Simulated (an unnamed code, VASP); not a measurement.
# C62O at 2 levels of theory: results, times and hardware

The system is a supercell of composition C62O. A run at the HSE06 level (63 atoms, 1×1×1 shifted k mesh) needed 12 min in VASP, with 1 MPI rank on an Intel Xeon Platinum 8559C (Emerald Rapids).

Cell: 63 atoms, edges of 7.108 Å, angles of 90°, 5.70 Å³ per atom. Single points with forces, stress and populations, run with VASP 6.6.1. Settings: plane waves to 520 eV with PAW (C, O); a 1×1×1 shifted k mesh; spin-polarised; symmetry off.
- PBEsol: 31 min with 1 MPI rank on an Intel Xeon Platinum 8259CL (Cascade Lake); gap 0.63 eV, pressure 1.7 GPa, largest force 0.390 eV/Å, net moment 2.00 μB
- HSE06 (PRECFOCK = Fast; also fields on a grid): 12 min with 1 MPI rank on an Intel Xeon Platinum 8559C (Emerald Rapids); gap 2.59 eV, pressure −2.5 GPa, largest force 0.706 eV/Å, net moment 2.00 μB

No ratio is drawn from the two times, since the runs differ in hardware and settings. The gap is 1.96 eV wider with HSE06 than with PBEsol. The time of HSE06 includes a first step with PBE, which took 2.6 min.

The starting cell is the same as above. Relaxation of the atoms, run with the unnamed code. Further output: populations and analysis of states. Settings: plane waves to 420 eV with PAW; a 1×1×1 shifted k mesh; spin-polarised; symmetry off. HSE06 result: gap 2.60 eV, net moment 2.00 μB.

Each step of the HSE06 (VASP) run was launched with `mpirun -np 1 vasp_std > vasp.out`.

Each time is the wall time of a single run on a host shared with other jobs, which makes it rough. The unnamed code was a development build of December 2026. Gaps lie between the cell's highest filled and lowest empty level on the k mesh. The 1×1×1 mesh is coarse, and a denser one would cost more. The results hold for the settings shown, and need not be converged.
